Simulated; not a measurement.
# The cost of calculations on MgLa3

The system is a crystal of composition MgLa3. A relaxation at fixed volume at the r²SCAN level (4 atoms, 8×8×8 k mesh) finished in 67 s, on 4 threads of an Arm Neoverse V2. Every run below took under five minutes.

Starting cell: 4 atoms, space group Imm2, edges of 6.888 Å, angles of 148.3°, 63.5° and 126.6°, 34.14 Å³ per atom. Relaxations at fixed volume, computed with an electronic-structure code. Settings: an 8×8×8 k mesh; no spin polarisation. Hardware for each run: 4 threads of an Arm Neoverse V2.

| Method | Basis | Gap (eV) | Wall time |
| --- | --- | --- | --- |
| PBEsol | PAW, 420 eV | none | 29 s |
| r²SCAN | PAW, 500 eV | none | 67 s |

No cost ratio is given, since the runs differ in settings.

The r²SCAN run was launched with `dft run input.yaml --threads 4 --pin off --max-ram 6144MiB --backend cpu --events-out ev --progress --plain --runs-dir out`.

Each time is the wall time of a single run on a shared host, where other jobs can slow it. The program was a development build of December 2026, and later builds may differ in speed. Results belong to these settings; their convergence is not shown here.
